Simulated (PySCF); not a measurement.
# C7H8N2S at 2 levels of theory: results, times and hardware

C7H8N2S (SMILES C#CCn1nccc1SC) has 18 atoms, and is taken here as neutral and with spin multiplicity 1. An NMR calculation at the PBE0/pcSseg-1 level (217 basis functions) took 35 s in PySCF, on 1 thread of an Arm Neoverse V2. Every run below took under a minute.

Neighbour distances include: C–S 1.75 to 1.80 Å, N–N 1.34 Å, C–N 1.32 to 1.44 Å, C–C 1.21 to 1.46 Å. NMR calculations, run with PySCF 2.14.0 (with in-house routines). Settings: pcSseg-1 (217 functions); density fitting. Each run used 1 thread of an Arm Neoverse V2.
- PBE0 (continuum solvent, methanol): 35 s; mean C shielding 95.5 ppm, mean H shielding 26.95 ppm, HOMO–LUMO gap 6.52 eV
- ωB97X-D: 45 s; mean C shielding 95.8 ppm, mean H shielding 27.39 ppm, HOMO–LUMO gap 10.06 eV

No cost ratio is given, since the runs differ in settings.

Each time is the wall time of a single run on a host shared with other jobs, which makes it rough. Results belong to these settings; their convergence is not shown here.
